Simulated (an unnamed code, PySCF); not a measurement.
# How long does CCSD(T) take for Si2H3OF3?

Si2H3OF3 has 9 atoms, and is taken here as neutral and with spin multiplicity 1. A run at the CCSD(T)/def2-TZVPP level (250 basis functions) needed 8.0 s in the unnamed code, on one NVIDIA H100 GPU and 4 threads of an AMD EPYC 7R13 (Zen 3).

Neighbour distances: Si–F 1.57 Å, Si–O 1.59 to 1.65 Å, Si–H 1.48 Å. The geometry need not be a minimum. Single points, run with the unnamed code.

| Method | Basis | Energy (hartree) | Correlation energy (hartree) | HOMO–LUMO gap (eV) | Wall time | Hardware | Notes |
| --- | --- | --- | --- | --- | --- | --- | --- |
| BLYP-D4 | def2-TZVPP (250 functions) | −956.01456 | – | – | 1.5 s | 4 threads, AMD EPYC 7R13 (Zen 3) |  |
| PBE-D4 | def2-TZVPP (250 functions) | −955.37117 | – | – | 1.5 s | 4 threads, AMD EPYC 7R13 (Zen 3) |  |
| B97M-V | def2-TZVPP (250 functions) | −955.76444 | – | – | 5.5 s | 4 threads, AMD EPYC 7R13 (Zen 3) |  |
| r²SCAN-D4 | def2-TZVPP (250 functions) | −955.83677 | – | – | 2.9 s | 4 threads, AMD EPYC 7R13 (Zen 3) |  |
| B3LYP-D4 | def2-TZVPP (250 functions) | −956.09680 | – | – | 2.1 s | 4 threads, AMD EPYC 7R13 (Zen 3) |  |
| PBE0-D4 | def2-TZVPP (250 functions) | −955.43279 | – | 9.34 | 2.7 s | 4 threads, AMD EPYC 7R13 (Zen 3) |  |
| ωB97M-V | def2-TZVPP (250 functions) | −955.91413 | – | – | 6.0 s | 4 threads, AMD EPYC 7R13 (Zen 3) |  |
| PBE-QIDH | def2-TZVPP (250 functions) | −955.22682 | – | – | 5.5 s | 4 threads, AMD EPYC 7R13 (Zen 3) | 14 frozen orbitals |
| MP2 | def2-QZVPP (458 functions) | −954.67876 | −1.31877 | – | 3.4 s | 1 × NVIDIA H100 + 4 threads, AMD EPYC 7R13 (Zen 3) | 14 frozen orbitals |
| RPA@PBE | def2-TZVPP (250 functions) | −955.10566 | −1.86627 | – | 4.1 s | 4 threads, AMD EPYC 7R13 (Zen 3) | 14 frozen orbitals |
| CCSD(T) | def2-TZVPP (250 functions) | −954.58777 | −1.26628 | – | 8.0 s | 1 × NVIDIA H100 + 4 threads, AMD EPYC 7R13 (Zen 3) | 14 frozen orbitals |

With matching settings and hardware, ωB97M-V/def2-TZVPP took about 4.1 times as long as PBE-D4/def2-TZVPP, PBE-QIDH/def2-TZVPP about 3.8 times and RPA@PBE/def2-TZVPP about 2.8 times. No ratio to PBE-D4/def2-TZVPP is drawn for MP2/def2-QZVPP or CCSD(T)/def2-TZVPP, since the runs differ in hardware or settings.

Another geometry was used too. Neighbour distances: Si–F 1.57 Å, Si–O 1.58 to 1.64 Å, Si–H 1.48 Å. Single points, computed with PySCF 2.14.0. Settings: density fitting. Each run used 2 threads of an Intel Xeon Platinum 8259CL (Cascade Lake).

| Method | Basis | Energy (hartree) | Correlation energy (hartree) | HOMO–LUMO gap (eV) | Dipole (D) | Notes |
| --- | --- | --- | --- | --- | --- | --- |
| PBE-D4 | def2-TZVPP (250 functions) | −955.37132 | – | 7.00 | 1.92 |  |
| r²SCAN-D4 | def2-TZVPP (250 functions) | −955.83694 | – | 7.84 | 1.94 |  |
| ωB97M-V | def2-TZVPP (250 functions) | −955.91427 | – | 13.34 | 1.98 |  |
| B2PLYP | def2-TZVPP (250 functions) | −955.60825 | – | – | – | 14 frozen orbitals |
| MP2 | def2-TZVPP (250 functions) | −954.52848 | −1.20701 | – | – | 14 frozen orbitals |
| CCSD(T) | def2-SVP (107 functions) | −953.56097 | −0.96197 | – | – | 14 frozen orbitals |

Neighbour distances at the start: Si–F 1.59 Å, Si–O 1.68 Å, Si–H 1.46 Å. Geometry optimisations, run with the unnamed code.

| Method | Basis | Energy (hartree) | Dipole (D) | Wall time | Hardware |
| --- | --- | --- | --- | --- | --- |
| PBE | STO-3G (41 functions) | −942.83708 | 0.63 | 22 s | 1 thread, Arm Neoverse V2 |
| r²SCAN | 6-31G (68 functions) | −955.35497 | 4.00 | 62 s | 1 thread, Arm Neoverse V1 |
| PBE0 | 6-31G (68 functions) | −954.95056 | 4.15 | 45 s | 1 thread, Arm Neoverse V1 |

No ratio to PBE/STO-3G is drawn for r²SCAN/6-31G or PBE0/6-31G, since the runs differ in hardware and settings.

The CCSD(T)/def2-TZVPP run was launched with `dft run in.yaml --threads 4 --pin off --events-out ev --progress --plain --max-ram 66560MiB --backend cuda --devices 0, --max-vram 37GiB`.

Each time is the wall time of a single run on a host shared with other jobs, which makes it rough. Other jobs may have used the GPU too. The unnamed code was a development build of December 2026, and later builds may differ in speed. Unless noted, its times include a search for a lower state from other starts. Results belong to these settings; their convergence is not shown here.
